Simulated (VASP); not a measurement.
# CrN: results and run times by method

The system is a periodic cell of composition CrN. A run at the r²SCAN level (4 atoms, 6×6×6 k mesh) took 39 min in VASP, with 1 MPI rank on an AMD EPYC (Zen 5).

Starting cell: 4 atoms, edges of 5.083 Å, angles of 33.6°, 8.93 Å³ per atom. Relaxation of the atoms, computed with VASP 6.6.1. Further output: populations. Settings: plane waves to 520 eV with PAW (Cr_pv, N); a 1×1×1 k mesh; spin-polarised. PBE+U (U = 3 eV on Cr) took 11 min with 1 MPI rank on an Intel Xeon 6975P-C (Granite Rapids).

Cell: 4 atoms, edges of 5.083 Å, angles of 33.6°, 8.93 Å³ per atom. Its atoms' positions may differ from those above. Single point with forces, stress and populations, computed with VASP 6.6.1. Settings: plane waves to 660 eV with PAW (Cr_pv, N); a 6×6×6 k mesh; spin-polarised. r²SCAN took 39 min with 1 MPI rank on an AMD EPYC (Zen 5). Result: gap 0.34 eV, pressure 1.9 GPa, largest force 0.242 eV/Å.

The time of r²SCAN includes a first step with PBE, which took 8.0 min.

Each step of the r²SCAN run was launched with `mpirun -np 1 vasp_std > vasp.out`.

Times are wall-clock times, each measured once on a shared host, where other jobs can slow it. Gaps are read on the k mesh, which can miss the band edges. The 1×1×1 mesh is coarse, and a denser one would cost more. The results hold for the settings shown, and need not be converged.
